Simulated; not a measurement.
The cost of calculations on Ti2Al

Ti2Al has 3 atoms, and is taken here as neutral and with spin multiplicity 2. A run at the PBE0-D4/def2-TZVPD level (139 basis functions) took 13 s, on 4 threads of an AMD EPYC 7B13 (Zen 3), building on an earlier run. Every run below took under a minute.

Neighbour distances: Ti–Ti 2.22 Å, Ti–Al 2.53 Å. Single points, run with an electronic-structure code. Settings: def2-TZVPD (139 functions); unrestricted; no search from other starts; started from an earlier run. Each one ran with 4 threads of an AMD EPYC 7B13 (Zen 3).

Method     Energy (hartree)  Wall time
PBE-D4     −1940.63408       7.5 s
r²SCAN-D4  −1941.09124       19 s
PBE0-D4    −1940.64950       13 s

No ratio to PBE-D4 is drawn for r²SCAN-D4 or PBE0-D4, because of a start from an earlier run. ⟨S²⟩ of the unrestricted determinant reaches 2.61, against 0.75 for a pure spin state.

The PBE0-D4 run was launched with:
    dft run in.yaml --threads 4 --pin off --events-out ev --progress --plain --max-ram 3916MiB

Times are wall-clock times, each measured once on a host shared with other jobs, which makes it rough. The program was a development build of December 2026, and later builds may differ in speed. Results belong to these settings; their convergence is not shown here.
